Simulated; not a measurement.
The cost of calculations on AgBr2

AgBr2 has 3 atoms, and is taken here as neutral and with spin multiplicity 4, which need not be its ground state. A run at the CCSD(T)/def2-SVP level (95 basis functions) took 38 s, on 4 threads of an Arm Neoverse V1, building on an earlier run. Every run below took under five minutes.

No bond of normal length joins Ag, Br and Br, which come within 3.54 Å. Single points, computed with an electronic-structure code. Settings: unrestricted; no search from other starts; core potential; started from an earlier run. Hardware for each run: 4 threads of an Arm Neoverse V1.

Method      Basis                      Energy (hartree)  Correlation energy (hartree)  Wall time  Notes
LDA         def2-TZVP (136 functions)  −5287.79386       –                             4.5 s
PBE-D4      def2-TZVP (136 functions)  −5294.43532       –                             18 s
r²SCAN-D4   def2-TZVP (136 functions)  −5295.20812       –                             1.7 min
PBE0-D4     def2-TZVP (136 functions)  −5294.59425       –                             24 s
r²SCANh-D4  def2-TZVP (136 functions)  −5295.19225       –                             2.0 min
ωB97X-V     def2-TZVP (136 functions)  −5294.68665       –                             87 s
MP2         def2-TZVP (136 functions)  −5291.86110       −0.95553                      15 s       18 frozen orbitals
RPA@PBE     def2-TZVP (136 functions)  −5292.23314       −1.43374                      25 s       18 frozen orbitals
CCSD(T)     def2-SVP (95 functions)    −5290.99715       −0.75463                      38 s       18 frozen orbitals

No ratio to PBE-D4/def2-TZVP is drawn for the higher levels, because of different settings or a start from an earlier run.

The CCSD(T)/def2-SVP run was launched with:
    dft run in.yaml --threads 4 --pin off --events-out ev --progress --plain --max-ram 3916MiB

Each time is the wall time of a single run on a shared host, where other jobs can slow it. The times of the program are those of a development build of December 2026. The results hold for the settings shown, and need not be converged.
